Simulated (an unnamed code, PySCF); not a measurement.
# Timings for C3H7BN2: r²SCAN, CCSD(T) and more

C3H7BN2 (SMILES C#CB(N)NC) has 13 atoms, and is taken here as neutral and with spin multiplicity 1. A run at the CCSD(T)/def2-SVP level (119 basis functions) took 20 s in the unnamed code, on 2 threads of an Intel Xeon at 2.7 GHz.

Neighbour distances include: C–N 1.44 Å, C–C 1.22 Å, B–N 1.42 Å, B–C 1.55 Å. Single points, computed with the unnamed code. Each run used 2 threads of an Intel Xeon at 2.7 GHz.
- MP2 (def2-TZVPP, 284 functions; 6 frozen orbitals): 12 s; energy −252.39204 hartree, correlation energy −0.99551 hartree
- CCSD(T) (def2-SVP, 119 functions; 6 frozen orbitals): 20 s; energy −252.00242 hartree, correlation energy −0.89116 hartree

No cost ratio is given, since the runs differ in settings.

Another geometry was used too. Neighbour distances include: C–N 1.44 Å, C–C 1.20 Å, B–N 1.40 to 1.41 Å, B–C 1.53 Å. NMR calculation with field gradients, computed with PySCF 2.14.0 (with in-house routines). Settings: pcSseg-1 (137 functions); density fitting; PBE0. Result: mean C shielding 112.5 ppm, mean H shielding 29.15 ppm, HOMO–LUMO gap 6.86 eV.

Another geometry was used too. Neighbour distances include: C–N 1.44 Å, C–C 1.20 Å, B–N 1.41 Å, B–C 1.53 Å. Single point, computed with the unnamed code. Settings: def2-SVP (119 functions); no search from other starts. r²SCAN-D4 took 2.5 s on 2 threads of an Intel Xeon at 2.7 GHz. Result: energy −252.56909 hartree.

The CCSD(T)/def2-SVP run was launched with `dft run input.yaml --threads 2 --pin off --max-ram 4350MiB --events-out events.jsonl --progress --plain --runs-dir runs`.

Each time is the wall time of a single run on a shared host, where other jobs can slow it. The times of the unnamed code are those of a development build of December 2026. Unless noted, its times include a search for a lower state from other starts. The results hold for the settings shown, and need not be converged.
